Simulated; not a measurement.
# How long does r²SCAN take for ZnSiNHF?

ZnSiNHF (SMILES [N]=[Si+][ZnH-][F]) has 5 atoms, and is taken here as neutral and with spin multiplicity 2. A run at the r²SCAN-D4/def2-SVP level (82 basis functions) took 9.3 s, on 1 thread of an Arm Neoverse V1. Every run below took under a minute.

Neighbour distances: Zn–Si 2.44 Å, Zn–F 1.73 Å, Si–N 1.57 Å, Zn–H 1.47 Å. Single points, computed with an electronic-structure code. Settings: unrestricted. Each run used 1 thread of an Arm Neoverse V1.
- r²SCAN-D4 (def2-SVP, 82 functions; no search from other starts): 9.3 s; energy −2223.36776 hartree
- HF (STO-3G, 38 functions): 28 s; energy −2195.30451 hartree

No cost ratio is given, since the runs differ in settings. ⟨S²⟩ of the unrestricted determinant reaches 2.94, against 0.75 for a pure spin state.

The r²SCAN-D4/def2-SVP run was launched with `dft run input.yaml --threads 1 --pin off --max-ram 2610MiB --events-out events.jsonl --progress --plain --runs-dir runs`.

Times are wall-clock times, each measured once on a shared host, where other jobs can slow it. The program was a development build of December 2026, and later builds may differ in speed. Unless noted, its times include a search for a lower state from other starts. Results belong to these settings; their convergence is not shown here.
